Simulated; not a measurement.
# The cost of calculations on C2H8BrGaSi

C2H8BrGaSi (SMILES [CH3][Ga-]1([SiH3])[CH2][Br+]1) has 13 atoms, and is taken here as neutral and with spin multiplicity 1. A run at the CCSD(T)/def2-SVP level (150 basis functions) took 67 s, on 2 threads of an Arm Neoverse V1.

Neighbour distances include: Ga–Br 2.83 Å, Ga–Si 2.42 Å, C–Br 2.01 Å, Ga–C 1.98 to 2.01 Å. Single points, run with an electronic-structure code. Hardware for each run: 2 threads of an Arm Neoverse V1.

| Method | Basis | Energy (hartree) | Correlation energy (hartree) | Wall time | Notes |
| --- | --- | --- | --- | --- | --- |
| MP2 | def2-TZVPP (312 functions) | −4866.01815 | −0.99151 | 17 s | 25 frozen orbitals |
| CCSD(T) | def2-SVP (150 functions) | −4865.18314 | −0.91132 | 67 s | 25 frozen orbitals |

No ratio is drawn from the two times, since the runs differ in settings.

Another geometry was used too. Neighbour distances include: Ga–Br 2.65 Å, Ga–Si 2.42 Å, C–Br 2.01 Å, Ga–C 2.05 to 2.08 Å. Single point, computed with an electronic-structure code. Settings: def2-SVP (150 functions); no search from other starts. r²SCAN-D4 took 4.2 s on 2 threads of an Arm Neoverse V1. Result: energy −4868.72087 hartree, HOMO–LUMO gap 5.01 eV.

The CCSD(T)/def2-SVP run was launched with `dft run input.yaml --threads 2 --pin off --max-ram 5220MiB --events-out events.jsonl --progress --plain --runs-dir runs`.

Each time is the wall time of a single run on a host shared with other jobs, which makes it rough. The program was a development build of December 2026, and later builds may differ in speed. Unless noted, its times include a search for a lower state from other starts. The results hold for the settings shown, and need not be converged.
